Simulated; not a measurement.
# Timings for Si2NH3: PBE, CCSD(T) and more

Si2NH3 has 6 atoms, and is taken here as neutral and with spin multiplicity 1. A run at the CCSD(T)/def2-TZVPP level (157 basis functions) needed 15 s, on 2 threads of an Arm Neoverse V1. Every run below took under a minute.

Neighbour distances: Si–Si 2.10 Å, Si–N 1.69 Å, Si–H 1.64 to 1.77 Å, N–H 1.01 Å. Single points, run with an electronic-structure code. Settings: def2-TZVPP (157 functions). Hardware for each run: 2 threads of an Arm Neoverse V1.
- PBE-D4: 1.4 s; energy −635.16466 hartree
- r²SCAN-D4: 3.3 s; energy −635.43257 hartree
- B3LYP-D4: 2.0 s; energy −635.56404 hartree
- PBE0-D4: 2.0 s; energy −635.21216 hartree, HOMO–LUMO gap 4.27 eV
- ωB97M-V: 7.0 s; energy −635.45148 hartree
- CCSD(T) (11 frozen orbitals): 15 s; energy −634.51294 hartree, correlation energy −0.49715 hartree

At the same numerical settings on the same kind of machine, r²SCAN-D4 took about 2.3 times as long as PBE-D4, ωB97M-V about 5.0 times and CCSD(T) about 10 times.

The CCSD(T) run was launched with `dft run in.yaml --threads 2 --pin off --events-out ev --progress --plain --max-ram 4352MiB`.

Times are wall-clock times, each measured once on a shared host, where other jobs can slow it. The program was a development build of December 2026, and later builds may differ in speed. Unless noted, its times include a search for a lower state from other starts. The results hold for the settings shown, and need not be converged.
